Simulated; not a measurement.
Timings for GeAsH5: PBE, CCSDT(Q) and more

GeAsH5 has 7 atoms, and is taken here as neutral and with spin multiplicity 1. A run at the CCSDT(Q)/cc-pVDZ level (79 basis functions) finished in 64 s, on 1 thread of an Arm Neoverse V1. Every run below took under five minutes.

Neighbour distances: Ge–As 2.43 Å, As–H 1.52 Å, Ge–H 1.54 Å. Single points, run with an electronic-structure code. Settings: cc-pVDZ (79 functions). Each run used 1 thread of an Arm Neoverse V1.

Method          Energy (hartree)  Correlation energy (hartree)  HOMO–LUMO gap (eV)  Wall time  Notes
PBE             −4315.14870       –                             5.69                1.8 s
B97M-V          −4315.00792       –                             –                   10 s
r²SCAN          −4315.79035       –                             –                   4.5 s
HF              −4312.40872       –                             13.16               1.5 s      no search from other starts
B3LYP           −4315.90880       –                             –                   3.4 s
PBE0            −4315.27798       –                             7.58                3.4 s
ωB97M-V         −4315.55103       –                             11.47               12 s
B2PLYP          −4314.96050       –                             –                   4.5 s      28 frozen orbitals
MP2             −4312.62644       −0.21772                      –                   1.5 s      28 frozen orbitals; no search from other starts
RPA@PBE         −4312.80498       −0.43435                      –                   3.8 s      28 frozen orbitals
MRCISD+Q(8,8)   −4312.67875       –                             –                   44 s       frozen core
SC-NEVPT2(8,8)  −4312.63139       –                             –                   38 s       frozen core
CCSD(T)         −4312.67876       −0.27004                      –                   2.6 s      28 frozen orbitals
BCCD(T)         −4312.67879       −0.27007                      –                   3.1 s      28 frozen orbitals
CCSDT(Q)        −4312.68014       −0.27141                      –                   64 s       28 frozen orbitals

On like hardware and at like settings, SC-NEVPT2(8,8) took about 21 times as long as PBE, CCSD(T) about 1.4 times and CCSDT(Q) about 35 times. No ratio to PBE is drawn for MP2, since the runs differ in settings. CCSDT(Q) lies 1.38 millihartree below CCSD(T).

The CCSDT(Q) run was launched with:
    dft run in.yaml --threads 1 --pin off --events-out ev --progress --plain --max-ram 2393MiB

Times are wall-clock times, each measured once on a shared host, where other jobs can slow it. The program was a development build of December 2026, and later builds may differ in speed. Unless noted, its times include a search for a lower state from other starts. The results hold for the settings shown, and need not be converged.
